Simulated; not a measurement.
# How long does r²SCAN take for Ir3Pt?

The system is a crystal of composition Ir3Pt. A run at the r²SCAN level (4 atoms, 12×12×12 k mesh) needed 1.8 min, on 1 thread of an Intel Xeon Platinum 8259CL (Cascade Lake). Every run below took under five minutes.

Cell: 4 atoms, space group Pm-3m, edges of 3.895 Å, angles of 90°, 14.77 Å³ per atom. Single points with forces, stress, bands on a path, DOS, Bader charges, populations and fields on a grid, computed with an electronic-structure code. Settings: a 12×12×12 k mesh; no spin polarisation. Each one ran with 1 thread of an Intel Xeon Platinum 8259CL (Cascade Lake).

| Method | Basis | Gap (eV) | Pressure (GPa) | Wall time |
| --- | --- | --- | --- | --- |
| PBE | PAW, 420 eV | none | 0.0 | 83 s |
| r²SCAN | PAW, 500 eV | none | −7.0 | 1.8 min |

No ratio is drawn from the two times, since the runs differ in settings.

The r²SCAN run was launched with `dft run input.yaml --threads 1 --pin off --max-ram 2560MiB --backend cpu --events-out ev --progress --plain --runs-dir out`.

Each time is the wall time of a single run on a host shared with other jobs, which makes it rough. The program was a development build of December 2026, and later builds may differ in speed. Results belong to these settings; their convergence is not shown here.
